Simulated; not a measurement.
# Timings for CH3AlBrFSi: MP2 and CCSD(T)

CH3AlBrFSi has 8 atoms, and is taken here as neutral and with spin multiplicity 1. A run at the CCSD(T)/def2-SVP level (111 basis functions) finished in 7.5 s, on 2 threads of an Intel Xeon 6975P-C (Granite Rapids). Every run below took under ten seconds.

Neighbour distances include: Al–Br 2.24 Å, Al–F 1.66 Å, Si–C 1.88 Å, Al–C 1.94 Å. Single points, computed with an electronic-structure code. Hardware for each run: 2 threads of an Intel Xeon 6975P-C (Granite Rapids).
- MP2 (def2-TZVPP, 236 functions; 21 frozen orbitals): 6.0 s; energy −3243.37665 hartree, correlation energy −0.87016 hartree
- CCSD(T) (def2-SVP, 111 functions; 21 frozen orbitals): 7.5 s; energy −3242.58150 hartree, correlation energy −0.74909 hartree

No ratio is drawn from the two times, since the runs differ in settings.

The CCSD(T)/def2-SVP run was launched with `dft run input.yaml --threads 2 --pin off --max-ram 4350MiB --events-out events.jsonl --progress --plain --runs-dir runs`.

Times are wall-clock times, each measured once on a host shared with other jobs, which makes it rough. The program was a development build of December 2026, and later builds may differ in speed. Unless noted, its times include a search for a lower state from other starts. The results hold for the settings shown, and need not be converged.
